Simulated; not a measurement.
# How long does B3LYP take for Ge2H8?

Ge2H8 has 10 atoms, and is taken here as neutral and with spin multiplicity 1. A geometry optimisation at the B3LYP-D4/def2-SVP level (104 basis functions) took 36 s, on 2 threads of an Arm Neoverse V1. Every run below took under a minute.

Neighbour distances at the start: Ge–Ge 2.41 Å, Ge–H 1.54 to 1.55 Å, H–H 0.72 Å. No bond of normal length joins Ge2H6 and H2, which come within 2.22 Å. Geometry optimisation, computed with an electronic-structure code. Settings: def2-SVP (104 functions). B3LYP-D4 took 36 s on 2 threads of an Arm Neoverse V1. Result: energy −4158.35795 hartree, dipole 0.07 D.

Neighbour distances at the start: Ge–Ge 2.40 Å, Ge–H 1.54 Å, H–H 0.72 Å. No bond of normal length joins Ge2H6 and H2, which come within 2.21 Å. Geometry optimisation, run with an electronic-structure code. Settings: def2-SVP (104 functions). PBE0-D4 took 55 s on 2 threads of an Arm Neoverse V1. Result: energy −4157.71705 hartree, dipole 0.07 D.

The B3LYP-D4 run was launched with `dft run input.yaml --threads 2 --pin off --max-ram 3072MiB --backend cpu --events-out ev --progress --plain --runs-dir out`.

Each time is the wall time of a single run on a host shared with other jobs, which makes it rough. The program was a development build of December 2026, and later builds may differ in speed. Unless noted, its times include a search for a lower state from other starts. The results hold for the settings shown, and need not be converged.
